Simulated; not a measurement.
# The cost of calculations on C3FN3Si

C3FN3Si has 8 atoms, and is taken here with a charge of +1 and with spin multiplicity 2. A run at the r²SCAN0-D3(BJ)-ATM/cc-pVDZ level (116 basis functions) took 28 s, on 4 threads of an Arm Neoverse V2. Every run below took under five minutes.

Neighbour distances: Si–F 1.38 Å, Si–C 1.72 to 1.86 Å, C–N 1.16 to 1.29 Å. The geometry need not be a minimum. Single point with forces, computed with an electronic-structure code. Settings: cc-pVDZ (116 functions); unrestricted. r²SCAN0-D3(BJ)-ATM took 28 s on 4 threads of an Arm Neoverse V2. Result: energy −667.08151 hartree.

Another geometry was used too. Neighbour distances: Si–F 1.51 Å, Si–C 1.83 to 1.90 Å, C–N 1.03 to 1.18 Å. The geometry need not be a minimum. Single point with forces, run with an electronic-structure code. Settings: aug-pcseg-2 (372 functions); unrestricted. SVWN5 took 71 s on 4 threads of an Arm Neoverse V2. Result: energy −663.45347 hartree.

The r²SCAN0-D3(BJ)-ATM/cc-pVDZ run was launched with `dft run in.yaml --threads 4 --pin off --events-out ev --progress --plain --max-ram 10444MiB`.

Each time is the wall time of a single run on a shared host, where other jobs can slow it. The times of the program are those of a development build of December 2026. Unless noted, its times include a search for a lower state from other starts. Results belong to these settings; their convergence is not shown here.
